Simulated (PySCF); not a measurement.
# C3H8F2Si2 at 3 levels of theory: results, times and hardware

C3H8F2Si2 has 15 atoms, and is taken here as neutral and with spin multiplicity 1. An NMR calculation at the PBE0/pcSseg-1 level (173 basis functions) finished in 41 s in PySCF, on 1 thread of an Arm Neoverse N1. Every run below took under a minute.

Neighbour distances include: Si–Si 2.75 Å, Si–C 1.91 to 1.94 Å, C–F 1.36 Å, Si–H 1.46 Å. NMR calculations with field gradients, computed with PySCF 2.14.0 (with in-house routines). Settings: pcSseg-1 (173 functions); density fitting.

| Method | Mean C shielding (ppm) | Mean H shielding (ppm) | HOMO–LUMO gap (eV) | Wall time | Hardware | Notes |
| --- | --- | --- | --- | --- | --- | --- |
| OLYP | 142.3 | 28.63 | 5.68 | 35 s | 1 thread, Arm Neoverse V1 |  |
| PBE0 | 146.8 | 28.66 | 7.77 | 41 s | 1 thread, Arm Neoverse N1 |  |
| mPW1PW91 | 145.6 | 28.66 | 7.87 | 22 s | 1 thread, Arm Neoverse V1 | continuum solvent, dimethylsulfoxide |

No ratio to OLYP is drawn for PBE0 or mPW1PW91, since the runs differ in hardware or settings.

Each time is the wall time of a single run on a shared host, where other jobs can slow it. Results belong to these settings; their convergence is not shown here.
